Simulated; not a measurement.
# What r²SCAN and HSE06 cost for Ga31SiAs32

The system is a supercell of composition Ga31SiAs32. A run at the HSE06 level (64 atoms, 1×1×1 shifted k mesh) needed 80 s, on one NVIDIA GB200 GPU and 8 threads of an Arm Neoverse V2.

Cell: 64 atoms, edges of 11.320 Å, angles of 90°, 22.67 Å³ per atom. Single points with forces, populations and analysis of states, computed with an electronic-structure code. Settings: a 1×1×1 shifted k mesh; spin-polarised; symmetry off. Each one ran with one NVIDIA GB200 GPU and 8 threads of an Arm Neoverse V2.
- r²SCAN (plane waves to 500 eV with PAW): 9.3 s; gap 0.14 eV, largest force 0.078 eV/Å, net moment 1.00 μB
- HSE06 (plane waves to 420 eV with PAW): 80 s; largest force 0.091 eV/Å

No cost ratio is given, since the runs differ in settings. At one k point in this cell, the results of HSE06 may be off.

The HSE06 run was launched with `dft run in.yaml --threads 8 --pin off --max-ram 118750MiB --runs-dir r --events-out ev --progress --plain --backend cuda --devices 0, --max-vram 170GiB`.

Times are wall-clock times, each measured once on a host shared with other jobs, which makes it rough. Other jobs may have used the GPU too. The times of the program are those of a development build of December 2026. With spin, its times can include a search for a lower state. Gaps lie between the cell's highest filled and lowest empty level on the k mesh. The results hold for the settings shown, and need not be converged.
